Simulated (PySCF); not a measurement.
# CH5O3S at 5 levels of theory: results, times and hardware

CH5O3S (SMILES CS(=O)(O)=[OH+]) has 10 atoms, and is taken here with a charge of +1 and with spin multiplicity 1. A run at the HSE06/def2-TZVP level (191 basis functions) finished in 25 s in PySCF, on 1 thread of an Arm Neoverse N1. Every run below took under a minute.

Neighbour distances: S–O 1.42 to 1.57 Å, C–S 1.75 Å, O–H 0.98 Å, C–H 1.10 Å. Single points, computed with PySCF 2.14.0 (with in-house routines). Settings: def2-TZVP (191 functions); density fitting. Hardware for each run: 1 thread of an Arm Neoverse N1.

| Method | Energy (hartree) | HOMO–LUMO gap (eV) | Wall time |
| --- | --- | --- | --- |
| BLYP-D3(BJ) | −664.75798 | 7.80 | 24 s |
| PBE-D3(BJ) | −664.35838 | 7.91 | 24 s |
| B97-2 | −664.73605 | 10.28 | 11 s |
| HSE06 | −664.41760 | 9.85 | 25 s |
| PBE0-D3(BJ) | −664.38404 | 10.65 | 11 s |

At the same numerical settings on the same kind of machine, PBE0-D3(BJ) took about 0.44 times as long as PBE-D3(BJ). A ratio under one can come from fewer iterations or a quieter host.

Times are wall-clock times, each measured once on a host shared with other jobs, which makes it rough. The results hold for the settings shown, and need not be converged.
